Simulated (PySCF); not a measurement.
# Timings for C6H4F3N: TPSSh, M06-2X and more

C6H4F3N (SMILES FC(F)(F)[C]1C=CN=C[CH+]1) has 14 atoms, and is taken here with a charge of +1 and with spin multiplicity 2. A run at the M06-2X/aug-pcseg-1 level (266 basis functions) took 3.6 min in PySCF, on 1 thread of an Arm Neoverse N1. Every run below took under five minutes.

Neighbour distances: C–F 1.32 Å, C–N 1.31 Å, C–C 1.39 to 1.53 Å, C–H 1.09 to 1.10 Å. Single points, computed with PySCF 2.14.0 (with in-house routines). Settings: unrestricted; density fitting. Each run used 1 thread of an Arm Neoverse N1.

| Method | Basis | Energy (hartree) | Wall time |
| --- | --- | --- | --- |
| M06-2X | aug-pcseg-1 (266 functions) | −584.68650 | 3.6 min |
| TPSSh-D3(BJ) | cc-pVDZ (160 functions) | −585.05668 | 1.8 min |
| ωB97X-D3(BJ) | ma-def2-SVP (200 functions) | −584.69864 | 66 s |

No ratio to M06-2X/aug-pcseg-1 is drawn for TPSSh-D3(BJ)/cc-pVDZ or ωB97X-D3(BJ)/ma-def2-SVP, since the runs differ in settings.

Times are wall-clock times, each measured once on a shared host, where other jobs can slow it. The results hold for the settings shown, and need not be converged.
